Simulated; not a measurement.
# What B3LYP and PBE0 cost for CF6OSi

CF6OSi has 9 atoms, and is taken here with a charge of +1 and with spin multiplicity 2. A run at the PBE0/def2-SVPD level (205 basis functions) took 37 s, on 2 threads of an Arm Neoverse V1.

Neighbour distances: Si–F 1.56 Å, Si–O 1.63 Å, C–F 1.32 to 1.34 Å, C–O 1.34 Å. Single point with forces, run with an electronic-structure code. Settings: 6-31G* (130 functions); unrestricted. B3LYP took 13 s on 4 threads of an Arm Neoverse V1. Result: energy −1001.61566 hartree.

Another geometry was used too. Neighbour distances: Si–F 1.58 to 1.59 Å, Si–O 1.64 Å, C–F 1.32 to 1.33 Å, C–O 1.35 Å. Single point, run with an electronic-structure code. Settings: def2-SVPD (205 functions); unrestricted. PBE0 took 37 s on 2 threads of an Arm Neoverse V1. Result: energy −1000.21954 hartree.

The PBE0/def2-SVPD run was launched with `dft run input.yaml --threads 2 --pin off --max-ram 6090MiB --events-out events.jsonl --progress --plain --runs-dir runs`.

Each time is the wall time of a single run on a shared host, where other jobs can slow it. The times of the program are those of a development build of December 2026. Unless noted, its times include a search for a lower state from other starts. Results belong to these settings; their convergence is not shown here.
